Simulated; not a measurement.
# How long does ωB97X take for C2H9InSi?

C2H9InSi (SMILES [SiH3]C[CH2][InH2]) has 13 atoms, and is taken here as neutral and with spin multiplicity 3, which need not be its ground state. A run at the ωB97X/ANO-RCC-VTZP level (288 basis functions) took 2.4 min, on 4 threads of an Arm Neoverse V1. Every run below took under five minutes.

Neighbour distances include: In–C 2.18 Å, Si–C 1.87 Å, C–C 1.53 Å, In–H 1.73 Å. Single point, run with an electronic-structure code. Settings: STO-3G (55 functions); unrestricted; scalar-relativistic. ωB97M-V took 71 s on 4 threads of an Arm Neoverse V1. Result: energy −6148.25396 hartree.

Another geometry was used too. Neighbour distances include: In–C 2.39 Å, Si–C 1.94 Å, C–C 1.39 Å, In–H 1.60 to 1.64 Å. The geometry need not be a minimum. Single point, run with an electronic-structure code. Settings: ANO-RCC-VTZP (288 functions); unrestricted. ωB97X took 2.4 min on 4 threads of an Arm Neoverse V1. Result: energy −6252.64205 hartree.

The ωB97X/ANO-RCC-VTZP run was launched with `dft run in.yaml --threads 4 --pin off --events-out ev --progress --plain --max-ram 10444MiB`.

Times are wall-clock times, each measured once on a shared host, where other jobs can slow it. The times of the program are those of a development build of December 2026. Unless noted, its times include a search for a lower state from other starts. The results hold for the settings shown, and need not be converged.
